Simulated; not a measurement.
# Timings for MgZn7O8: PBE, HSE06 and more

The system is a periodic cell of composition MgZn7O8. A run at the HSE06 level (96 atoms, 1×1×1 k mesh) finished in 85 s, on one NVIDIA H100 GPU and 11 threads of an AMD EPYC 7R13 (Zen 3). Every run below took under five minutes.

Cell: 96 atoms, space group P1, edges of 9.705, 11.208 and 10.406 Å, angles of 90°, 11.79 Å³ per atom. Single points with forces, populations and analysis of states, run with an electronic-structure code. Settings: a 1×1×1 k mesh; no spin polarisation. Each run used one NVIDIA H100 GPU and 11 threads of an AMD EPYC 7R13 (Zen 3).

| Method | Basis | Gap (eV) | Largest force (eV/Å) | Wall time |
| --- | --- | --- | --- | --- |
| PBE | PAW, 420 eV | 1.07 | 0.232 | 22 s |
| r²SCAN | PAW, 500 eV | 1.51 | 0.127 | 22 s |
| HSE06 | PAW, 420 eV | 2.83 | 0.182 | 85 s |

No ratio to PBE is drawn for r²SCAN or HSE06, because of different settings or a GPU on a shared host. From PBE to HSE06 the gap goes from 1.07 to 2.83 eV.

The HSE06 run was launched with `dft run in.yaml --threads 11 --pin off --max-ram 161500MiB --runs-dir r --events-out ev --progress --plain --backend cuda --devices 0, --max-vram 75GiB`.

Each time is the wall time of a single run on a shared host, where other jobs can slow it. Other jobs may have used the GPU too. The program was a development build of December 2026, and later builds may differ in speed. Gaps are read on the k mesh, which can miss the band edges. Results belong to these settings; their convergence is not shown here.
